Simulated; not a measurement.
How long does full CI take for NaAs?

NaAs has 2 atoms, and is taken here as neutral and with spin multiplicity 5, which need not be its ground state. A run at the full CI/cc-pVDZ level (45 basis functions) took 25 s, on 1 thread of an AMD EPYC 7B13 (Zen 3). Every run below took under a minute.

Neighbour distances: Na–As 2.73 Å. Single points, run with an electronic-structure code. Hardware for each run: 1 thread of an AMD EPYC 7B13 (Zen 3).

Method    Basis                       Energy (hartree)  Correlation energy (hartree)  Wall time  Notes
PBE       cc-pVDZ (45 functions)      −2397.58412       –                             1.5 s      unrestricted
r²SCAN    cc-pVDZ (45 functions)      −2397.99729       –                             3.0 s      unrestricted
HF        cc-pVDZ (45 functions)      −2395.99518       –                             0.85 s     unrestricted
B3LYP     cc-pVDZ (45 functions)      −2398.09119       –                             2.1 s      unrestricted
PBE0      cc-pVDZ (45 functions)      −2397.66860       –                             2.2 s      unrestricted
ωB97M-V   cc-pVDZ (45 functions)      −2397.89793       –                             8.5 s      unrestricted
B2PLYP    cc-pVDZ (45 functions)      −2397.50449       –                             3.0 s      19 frozen orbitals; unrestricted
MP2       aug-cc-pVDZ (63 functions)  −2415.65331       −0.05984                      1.8 s      19 frozen orbitals; restricted open-shell; scalar-relativistic
RPA@PBE   cc-pVDZ (45 functions)      −2396.11138       −0.12848                      1.9 s      19 frozen orbitals; unrestricted
CCSD(T)   cc-pVDZ (45 functions)      −2396.06912       −0.07394                      1.5 s      19 frozen orbitals; unrestricted
CCSDT     cc-pVDZ (45 functions)      −2396.06874       −0.07439                      8.5 s      19 frozen orbitals; restricted open-shell; also forces
CCSDT(Q)  cc-pVDZ (45 functions)      −2396.06945       −0.07426                      4.0 s      19 frozen orbitals; unrestricted
full CI   cc-pVDZ (45 functions)      −2396.06883       –                             25 s       19 frozen orbitals; restricted open-shell

No ratio to PBE/cc-pVDZ is drawn for the higher levels, because of different settings or searches for a lower state. CCSDT(Q)/cc-pVDZ lies 0.33 millihartree below CCSD(T)/cc-pVDZ.

The full CI/cc-pVDZ run was launched with:
    dft run in.yaml --threads 1 --pin off --events-out ev --progress --plain --max-ram 2393MiB

Each time is the wall time of a single run on a host shared with other jobs, which makes it rough. The program was a development build of December 2026, and later builds may differ in speed. Unless noted, its times include a search for a lower state from other starts. The results hold for the settings shown, and need not be converged.
